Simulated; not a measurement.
What HF and r²SCAN cost for B2SiH2BrF

B2SiH2BrF (SMILES FBB[Si]Br) has 7 atoms, and is taken here as neutral and with spin multiplicity 1. A run at the r²SCAN-D4/def2-SVP level (102 basis functions) finished in 1.8 s, on 2 threads of an Intel Xeon Platinum 8259CL (Cascade Lake). Every run below took under ten seconds.

Neighbour distances include: Si–Br 2.25 Å, B–Si 1.83 Å, B–F 1.35 Å, B–B 1.63 Å. Single points, computed with an electronic-structure code. Hardware for each run: 2 threads of an Intel Xeon Platinum 8259CL (Cascade Lake).

Method     Basis                     Energy (hartree)  HOMO–LUMO gap (eV)  Wall time  Notes
r²SCAN-D4  def2-SVP (102 functions)  −3013.74038       1.68                1.8 s      no search from other starts
HF         STO-3G (44 functions)     −2978.14816       –                   0.34 s

No ratio is drawn from the two times, since the runs differ in settings.

The r²SCAN-D4/def2-SVP run was launched with:
    dft run input.yaml --threads 2 --pin off --max-ram 4350MiB --events-out events.jsonl --progress --plain --runs-dir runs

Times are wall-clock times, each measured once on a host shared with other jobs, which makes it rough. The times of the program are those of a development build of December 2026. Unless noted, its times include a search for a lower state from other starts. The results hold for the settings shown, and need not be converged.
